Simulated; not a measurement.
# Cd2O2 at 9 levels of theory: results, times and hardware

Cd2O2 has 4 atoms, and is taken here as neutral and with spin multiplicity 1. A run at the MP2/def2-mTZVP level (114 basis functions) needed 3.9 s, on 4 threads of an Arm Neoverse V1. Every run below took under ten seconds.

Neighbour distances: Cd–Cd 2.94 Å, Cd–O 2.30 Å, O–O 1.33 Å. Single points, computed with an electronic-structure code. Settings: no search from other starts; core potential. Hardware for each run: 4 threads of an Arm Neoverse V1.

| Method | Basis | Energy (hartree) | Correlation energy (hartree) | HOMO–LUMO gap (eV) | Dipole (D) | Wall time | Notes |
| --- | --- | --- | --- | --- | --- | --- | --- |
| LDA | def2-TZVP (142 functions) | −484.30949 | – | – | – | 0.70 s | started from an earlier run |
| PBE-D4 | def2-TZVP (142 functions) | −485.81401 | – | – | 3.38 | 1.2 s | started from an earlier run; also forces |
| B97M-V | def2-TZVP (142 functions) | −485.87959 | – | 0.34 | – | 4.9 s | started from an earlier run |
| r²SCAN-D4 | def2-TZVP (142 functions) | −485.97592 | – | 0.14 | – | 2.5 s | started from an earlier run |
| HF | def2-TZVP (142 functions) | −483.32391 | – | 6.43 | – | 1.6 s | started from an earlier run |
| PBE0-D4 | def2-TZVP (142 functions) | −485.75141 | – | 2.20 | – | 1.5 s | started from an earlier run |
| r²SCAN0-D4 | def2-TZVP (142 functions) | −485.84972 | – | 2.40 | – | 2.9 s | started from an earlier run |
| r²SCANh-D4 | def2-TZVP (142 functions) | −485.92468 | – | 1.04 | – | 2.8 s | started from an earlier run |
| MP2 | def2-mTZVP (114 functions) | −484.21730 | −0.89832 | – | – | 3.9 s | 2 frozen orbitals; also forces |

No ratio to PBE-D4/def2-TZVP is drawn for the higher levels, since the runs differ in settings.

The MP2/def2-mTZVP run was launched with `dft run in.yaml --threads 4 --pin off --events-out ev --progress --plain --max-ram 3916MiB`.

Each time is the wall time of a single run on a host shared with other jobs, which makes it rough. The program was a development build of December 2026, and later builds may differ in speed. Results belong to these settings; their convergence is not shown here.
